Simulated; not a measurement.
How long does CCSD(T) take for CH5AlO3?

CH5AlO3 has 10 atoms, and is taken here as neutral and with spin multiplicity 1. A run at the CCSD(T)/def2-TZVPP level (236 basis functions) took 1.9 min, on 4 threads of an Arm Neoverse V2.

Neighbour distances include: Al–O 1.69 Å, Al–C 2.01 Å, C–O 1.21 to 1.35 Å, Al–H 1.58 Å. No bond of normal length joins CH3AlO3 and H2, which come within 2.19 Å. Single points, computed with an electronic-structure code. Hardware for each run: 4 threads of an Arm Neoverse V2.

Method     Basis                       Energy (hartree)  Correlation energy (hartree)  HOMO–LUMO gap (eV)  Dipole (D)  Wall time  Notes
PBE-D4     def2-TZVPP (236 functions)  −508.96065        –                             4.36                1.25        1.9 s      also forces
r²SCAN-D4  def2-TZVPP (236 functions)  −509.22140        –                             4.85                1.33        3.9 s      also forces
PBE0-D4    def2-TZVPP (236 functions)  −508.97765        –                             6.82                –           2.0 s
ωB97M-V    def2-TZVPP (236 functions)  −509.27738        –                             11.05               1.51        8.5 s      also forces
ωB97X-V    def2-TZVPP (236 functions)  −509.24902        –                             11.40               –           6.0 s
B2PLYP     def2-TZVPP (236 functions)  −509.08618        –                             –                   –           4.2 s      9 frozen orbitals
MP2        def2-QZVPP (448 functions)  −508.51462        −1.04881                      –                   –           17 s       9 frozen orbitals
CCSD(T)    def2-TZVPP (236 functions)  −508.47646        −1.03075                      –                   –           1.9 min    9 frozen orbitals

At the same numerical settings on the same kind of machine, r²SCAN-D4/def2-TZVPP took about 2.1 times as long as PBE-D4/def2-TZVPP, and ωB97M-V/def2-TZVPP about 4.5 times. No ratio to PBE-D4/def2-TZVPP is drawn for the other higher levels, since the runs differ in settings.

The CCSD(T)/def2-TZVPP run was launched with:
    dft run in.yaml --threads 4 --pin off --events-out ev --progress --plain --max-ram 10444MiB

Times are wall-clock times, each measured once on a host shared with other jobs, which makes it rough. The times of the program are those of a development build of December 2026. Unless noted, its times include a search for a lower state from other starts. Results belong to these settings; their convergence is not shown here.
